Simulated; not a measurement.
CH4NS: results and run times by method

CH4NS has 7 atoms, and is taken here with a charge of +1 and with spin multiplicity 1. A run at the CCSD(T)/def2-TZVPP level (160 basis functions) took 16 s, on 2 threads of an Arm Neoverse V1. Every run below took under a minute.

Neighbour distances include: C–S 1.98 Å, C–N 1.21 Å, S–H 1.35 Å, N–H 1.02 Å. Single points, computed with an electronic-structure code. Settings: def2-TZVPP (160 functions). Each one ran with 2 threads of an Arm Neoverse V1.

Method     Energy (hartree)  Correlation energy (hartree)  HOMO–LUMO gap (eV)  Wall time  Notes
PBE-D4     −492.88784        –                             –                   1.2 s
r²SCAN-D4  −493.08731        –                             –                   2.7 s
B3LYP-D4   −493.19524        –                             –                   1.7 s
PBE0-D4    −492.91793        –                             7.04                1.6 s
ωB97M-V    −493.09980        –                             –                   4.8 s
CCSD(T)    −492.50154        −0.59806                      –                   16 s       7 frozen orbitals

With matching settings and hardware, r²SCAN-D4 took about 2.1 times as long as PBE-D4, ωB97M-V about 3.8 times and CCSD(T) about 13 times.

The CCSD(T) run was launched with:
    dft run in.yaml --threads 2 --pin off --events-out ev --progress --plain --max-ram 4352MiB

Times are wall-clock times, each measured once on a shared host, where other jobs can slow it. The times of the program are those of a development build of December 2026. Unless noted, its times include a search for a lower state from other starts. The results hold for the settings shown, and need not be converged.
